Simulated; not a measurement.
The cost of calculations on AlAsN2H8

AlAsN2H8 has 12 atoms, and is taken here as neutral and with spin multiplicity 1. A run at the CCSD(T)/def2-TZVPP level (264 basis functions) finished in 2.6 min, on 8 threads of an Intel Xeon at 2.5 GHz. Every run below took under five minutes.

Neighbour distances include: Al–As 2.43 Å, Al–N 1.77 Å, As–H 1.52 Å, N–H 1.01 Å. No bond of normal length joins AlAsN2H6 and H2, which come within 2.79 Å. The geometry need not be a minimum. Single points, run with an electronic-structure code. Each run used 8 threads of an Intel Xeon at 2.5 GHz.

Method     Basis                       Energy (hartree)  Correlation energy (hartree)  HOMO–LUMO gap (eV)  Wall time  Notes
BLYP-D4    def2-TZVPP (264 functions)  −2592.76839       –                             –                   2.6 s
PBE-D4     def2-TZVPP (264 functions)  −2592.13483       –                             –                   2.5 s
B97M-V     def2-TZVPP (264 functions)  −2592.25666       –                             –                   8.5 s
r²SCAN-D4  def2-TZVPP (264 functions)  −2592.65155       –                             –                   4.0 s
HF         STO-3G (45 functions)       −2560.47721       –                             –                   0.41 s
B3LYP-D4   def2-TZVPP (264 functions)  −2592.83893       –                             –                   4.0 s
PBE0-D4    def2-TZVPP (264 functions)  −2592.23322       –                             7.07                3.9 s
ωB97M-V    def2-TZVPP (264 functions)  −2592.54348       –                             –                   9.1 s
B2PLYP     def2-TZVPP (264 functions)  −2592.16756       –                             –                   7.0 s      16 frozen orbitals
MP2        def2-QZVPP (513 functions)  −2590.99743       −1.13967                      –                   30 s       16 frozen orbitals
RPA@PBE    def2-TZVPP (264 functions)  −2591.07990       −1.33657                      –                   10 s       16 frozen orbitals
CCSD(T)    def2-TZVPP (264 functions)  −2590.68534       −0.88646                      –                   2.6 min    16 frozen orbitals

At the same numerical settings on the same kind of machine, B2PLYP/def2-TZVPP took about 2.8 times as long as PBE-D4/def2-TZVPP, RPA@PBE/def2-TZVPP about 4.0 times and CCSD(T)/def2-TZVPP about 62 times. No ratio to PBE-D4/def2-TZVPP is drawn for MP2/def2-QZVPP, since the runs differ in settings.

The CCSD(T)/def2-TZVPP run was launched with:
    dft run in.yaml --threads 8 --pin off --events-out ev --progress --plain --max-ram 19148MiB

Each time is the wall time of a single run on a shared host, where other jobs can slow it. The program was a development build of December 2026, and later builds may differ in speed. Unless noted, its times include a search for a lower state from other starts. Results belong to these settings; their convergence is not shown here.
